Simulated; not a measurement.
# How long does CCSD(T) take for B2P2?

B2P2 has 4 atoms, and is taken here as neutral and with spin multiplicity 1. A run at the CCSD(T)/def2-TZVPP level (146 basis functions) took 5.5 s, on 4 threads of an Arm Neoverse V2, building on an earlier run. Every run below took under ten seconds.

Neighbour distances: P–P 2.23 Å, B–P 1.77 to 2.00 Å, B–B 1.58 Å. Single points, computed with an electronic-structure code. Settings: no search from other starts; started from an earlier run. Each one ran with 4 threads of an Arm Neoverse V2.

| Method | Basis | Energy (hartree) | Correlation energy (hartree) | HOMO–LUMO gap (eV) | Wall time | Notes |
| --- | --- | --- | --- | --- | --- | --- |
| LDA | def2-TZVP (136 functions) | −729.24907 | – | 1.07 | 0.40 s |  |
| BLYP-D4 | def2-TZVP (136 functions) | −732.29921 | – | 1.09 | 0.65 s |  |
| r²SCAN-D4 | def2-TZVP (136 functions) | −732.21809 | – | 1.27 | 1.4 s |  |
| PBE0-D4 | def2-TZVP (136 functions) | −731.97373 | – | 2.61 | 0.95 s |  |
| CCSD(T) | def2-TZVPP (146 functions) | −731.24798 | −0.54554 | – | 5.5 s | 12 frozen orbitals |

No ratio to LDA/def2-TZVP is drawn for r²SCAN-D4/def2-TZVP, PBE0-D4/def2-TZVP or CCSD(T)/def2-TZVPP, because of different settings or a start from an earlier run.

The CCSD(T)/def2-TZVPP run was launched with `dft run in.yaml --threads 4 --pin off --events-out ev --progress --plain --max-ram 3916MiB`.

Times are wall-clock times, each measured once on a shared host, where other jobs can slow it. The program was a development build of December 2026, and later builds may differ in speed. Results belong to these settings; their convergence is not shown here.
